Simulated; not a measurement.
# Timings for C24F: r²SCAN and HSE06

The system is a supercell of composition C24F with a charge of +1 per cell. A run at the HSE06 level (25 atoms, 1×1×1 shifted k mesh) needed 3.4 s, on one NVIDIA H100 GPU and 4 threads of an AMD EPYC 7R13 (Zen 3). Every run below took under ten seconds.

Cell: 25 atoms, edges of 5.026, 5.026 and 7.539 Å, angles of 60°, 5.39 Å³ per atom. Single points with forces, populations and analysis of states, run with an electronic-structure code. Settings: a 1×1×1 shifted k mesh; no spin polarisation; symmetry off.
- r²SCAN (plane waves to 500 eV with PAW): 3.3 s on 4 threads of an AMD EPYC 7R13 (Zen 3); gap 4.71 eV, largest force 0.410 eV/Å
- HSE06 (plane waves to 420 eV with PAW): 3.4 s on one NVIDIA H100 GPU and 4 threads of an AMD EPYC 7R13 (Zen 3); gap 5.89 eV, largest force 0.698 eV/Å

No cost ratio is given, since the runs differ in hardware and settings. At one k point in this cell, the results of HSE06 may be off.

The HSE06 run was launched with `dft run in.yaml --threads 4 --pin off --max-ram 42750MiB --runs-dir r --events-out ev --progress --plain --backend cuda --devices 0, --max-vram 37GiB`.

Times are wall-clock times, each measured once on a host shared with other jobs, which makes it rough. Other jobs may have used the GPU too. The times of the program are those of a development build of December 2026. Gaps lie between the cell's highest filled and lowest empty level on the k mesh. The 1×1×1 mesh is coarse, and a denser one would cost more. Results belong to these settings; their convergence is not shown here.
